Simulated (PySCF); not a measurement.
# Timings for C6H12O2: LDA and PBE0

C6H12O2 (SMILES C=CCC(OC)OC) has 20 atoms, and is taken here as neutral and with spin multiplicity 1. A TDDFT calculation at the PBE0/def2-SVPD level (262 basis functions) took 72 s in PySCF, on 1 thread of an Arm Neoverse V1. Every run below took under five minutes.

Neighbour distances: C–O 1.39 to 1.41 Å, C–C 1.32 to 1.54 Å, C–H 1.08 to 1.11 Å. TDDFT calculations with polarisability, computed with PySCF 2.14.0 (with in-house routines). Settings: density fitting. Each run used 1 thread of an Arm Neoverse V1.

| Method | Basis | Lowest singlet excitation (eV) | HOMO–LUMO gap (eV) | Wall time | Notes |
| --- | --- | --- | --- | --- | --- |
| LDA | 6-31G (96 functions) | 5.46 | 5.31 | 16 s | 6 singlets; Tamm–Dancoff |
| PBE0 | def2-SVPD (262 functions) | 6.81 | 7.62 | 72 s | 6 singlets and 2 triplets |

No cost ratio is given, since the runs differ in settings.

Times are wall-clock times, each measured once on a host shared with other jobs, which makes it rough. The results hold for the settings shown, and need not be converged.
